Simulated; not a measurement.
# Timings for CH4AlFSSi: PBE, CCSD(T) and more

CH4AlFSSi has 9 atoms, and is taken here as neutral and with spin multiplicity 1. A run at the CCSD(T)/def2-TZVPP level (244 basis functions) finished in 2.0 min, on 4 threads of an Arm Neoverse V1.

Neighbour distances include: Si–S 2.14 Å, Al–S 2.19 Å, Al–Si 2.67 Å, Si–F 1.60 Å. Single points, computed with an electronic-structure code. Hardware for each run: 4 threads of an Arm Neoverse V1.

| Method | Basis | Energy (hartree) | Correlation energy (hartree) | HOMO–LUMO gap (eV) | Dipole (D) | Wall time | Notes |
| --- | --- | --- | --- | --- | --- | --- | --- |
| PBE-D4 | def2-TZVPP (244 functions) | −1070.10652 | – | 4.55 | 2.44 | 3.0 s | also forces |
| r²SCAN-D4 | def2-TZVPP (244 functions) | −1070.56897 | – | 5.12 | 2.56 | 6.0 s | also forces |
| PBE0-D4 | def2-TZVPP (244 functions) | −1070.19796 | – | 6.46 | – | 3.7 s |  |
| ωB97M-V | def2-TZVPP (244 functions) | −1070.60914 | – | 10.21 | 2.61 | 14 s | also forces |
| ωB97X-V | def2-TZVPP (244 functions) | −1070.51790 | – | 10.64 | – | 9.5 s |  |
| B2PLYP | def2-TZVPP (244 functions) | −1070.25523 | – | – | – | 6.5 s | 17 frozen orbitals |
| MP2 | def2-QZVPP (444 functions) | −1069.14159 | −0.84876 | – | – | 21 s | 17 frozen orbitals |
| CCSD(T) | def2-TZVPP (244 functions) | −1069.11526 | −0.85607 | – | – | 2.0 min | 17 frozen orbitals |

On like hardware and at like settings, r²SCAN-D4/def2-TZVPP took about 2.0 times as long as PBE-D4/def2-TZVPP, and ωB97M-V/def2-TZVPP about 4.7 times. No ratio to PBE-D4/def2-TZVPP is drawn for the other higher levels, since the runs differ in settings.

The CCSD(T)/def2-TZVPP run was launched with `dft run in.yaml --threads 4 --pin off --events-out ev --progress --plain --max-ram 10444MiB`.

Each time is the wall time of a single run on a shared host, where other jobs can slow it. The program was a development build of December 2026, and later builds may differ in speed. Unless noted, its times include a search for a lower state from other starts. Results belong to these settings; their convergence is not shown here.
